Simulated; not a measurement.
CH3ClFMoNO at 2 levels of theory: results, times and hardware

CH3ClFMoNO has 9 atoms, and is taken here with a charge of +1 and with spin multiplicity 2. A run at the B3LYP-D3(BJ)-ATM/def2-mTZVP level (145 basis functions) took 4.8 s, on 8 threads of an Arm Neoverse V1. Every run below took under a minute.

Neighbour distances include: Mo–Cl 2.27 Å, Mo–F 1.86 Å, Mo–O 1.67 Å, Mo–N 1.71 Å. Single points with forces, run with an electronic-structure code. Settings: def2-mTZVP (145 functions); core potential. Each run used 8 threads of an Arm Neoverse V1.

Method            Energy (hartree)  Wall time  Notes
B3LYP-D3(BJ)-ATM  −798.08460        4.8 s      unrestricted
r²SCAN50          −797.65168        35 s       restricted open-shell

No ratio is drawn from the two times, since the runs differ in settings.

The B3LYP-D3(BJ)-ATM run was launched with:
    dft run in.yaml --threads 8 --pin off --events-out ev --progress --plain --max-ram 18278MiB

Times are wall-clock times, each measured once on a shared host, where other jobs can slow it. The times of the program are those of a development build of December 2026. Unless noted, its times include a search for a lower state from other starts. The results hold for the settings shown, and need not be converged.
